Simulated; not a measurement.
# W24CoSe48 at 2 levels of theory: results, times and hardware

The system is a supercell of composition W24CoSe48 with a charge of +2 per cell. A run at the HSE06 level (73 atoms, 1×1×1 shifted k mesh) took 2.3 min, on one NVIDIA H100 GPU and 4 threads of an AMD EPYC 7R13 (Zen 3). Every run below took under five minutes.

Cell: 73 atoms, edges of 11.258, 11.258 and 12.826 Å, angles of 90°, 90° and 120°, 19.29 Å³ per atom. Single points with forces, computed with an electronic-structure code. Settings: a 1×1×1 shifted k mesh; spin-polarised; total moment held. Each one ran with one NVIDIA H100 GPU and 4 threads of an AMD EPYC 7R13 (Zen 3).

| Method | Basis | Gap (eV) | Largest force (eV/Å) | Net moment (μB) | Wall time |
| --- | --- | --- | --- | --- | --- |
| r²SCAN | PAW (an earlier set), 500 eV | none | 0.394 | 1.00 | 29 s |
| HSE06 | PAW (an earlier set), 420 eV | – | 0.799 | – | 2.3 min |

No cost ratio is given, since the runs differ in settings. At one k point in this cell, the results of HSE06 may be off.

Each time is the wall time of a single run on a shared host, where other jobs can slow it. Other jobs may have used the GPU too. The program was a development build of December 2026, and later builds may differ in speed. With spin, its times can include a search for a lower state. The 1×1×1 mesh is coarse, and a denser one would cost more. Some runs may not have reached the lowest state. Results belong to these settings; their convergence is not shown here.
